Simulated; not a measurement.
# C2H2BO: results and run times by method

C2H2BO has 6 atoms, and is taken here as neutral and with spin multiplicity 2. A run at the CCSD(T)/def2-TZVPP level (152 basis functions) finished in 81 s, on 2 threads of an Arm Neoverse V1. Every run below took under five minutes.

Neighbour distances: C–O 1.16 Å, B–C 1.40 to 1.42 Å, C–H 1.09 Å. Single points, computed with an electronic-structure code. Settings: def2-TZVPP (152 functions); unrestricted. Each run used 2 threads of an Arm Neoverse V1.

| Method | Energy (hartree) | Correlation energy (hartree) | Wall time | Notes |
| --- | --- | --- | --- | --- |
| PBE-D4 | −177.26407 | – | 3.6 s |  |
| r²SCAN-D4 | −177.37807 | – | 6.5 s |  |
| B3LYP-D4 | −177.48763 | – | 3.9 s |  |
| PBE0-D4 | −177.26172 | – | 4.3 s |  |
| ωB97M-V | −177.40495 | – | 14 s |  |
| CCSD(T) | −177.09324 | −0.65275 | 81 s | 4 frozen orbitals |

No ratio to PBE-D4 is drawn for the higher levels, because of different settings or searches for a lower state. ⟨S²⟩ of the unrestricted determinant reaches 1.28, against 0.75 for a pure spin state. The T1 diagnostic reaches 0.052, so coupled cluster is less dependable here than usual.

The CCSD(T) run was launched with `dft run in.yaml --threads 2 --pin off --events-out ev --progress --plain --max-ram 4352MiB`.

Times are wall-clock times, each measured once on a shared host, where other jobs can slow it. The times of the program are those of a development build of December 2026. Unless noted, its times include a search for a lower state from other starts. Results belong to these settings; their convergence is not shown here.
